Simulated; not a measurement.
# The cost of calculations on C32H16ClN8Sc

C32H16ClN8Sc has 58 atoms, and is taken here with a charge of +1 and with spin multiplicity 2. A run at the PBE0-D4/def2-SVP level (689 basis functions) finished in 14 s, on one NVIDIA H100 GPU and 4 threads of an AMD EPYC 7R13 (Zen 3).

Neighbour distances include: Sc–Cl 2.31 Å, Sc–N 2.14 Å, C–N 1.33 to 1.38 Å, C–C 1.40 to 1.46 Å. Single points, computed with an electronic-structure code. Settings: def2-SVP (689 functions); unrestricted; no search from other starts; density fitting. Hardware for each run: one NVIDIA H100 GPU and 4 threads of an AMD EPYC 7R13 (Zen 3).

| Method | Energy (hartree) | Wall time | Notes |
| --- | --- | --- | --- |
| PBE-D4 | −2884.38834 | 9.5 s | started from an earlier run |
| PBE0-D4 | −2884.51820 | 14 s |  |
| r²SCAN0-D4 | −2885.48908 | 18 s | started from an earlier run |

No ratio to PBE-D4 is drawn for PBE0-D4 or r²SCAN0-D4, because of different settings or a start from an earlier run.

The PBE0-D4 run was launched with `dft run in.yaml --threads 4 --pin off --events-out ev --progress --plain --max-ram 66560MiB --backend cuda --devices 0, --max-vram 37GiB`.

Each time is the wall time of a single run on a shared host, where other jobs can slow it. Other jobs may have used the GPU too. The program was a development build of December 2026, and later builds may differ in speed. The results hold for the settings shown, and need not be converged.
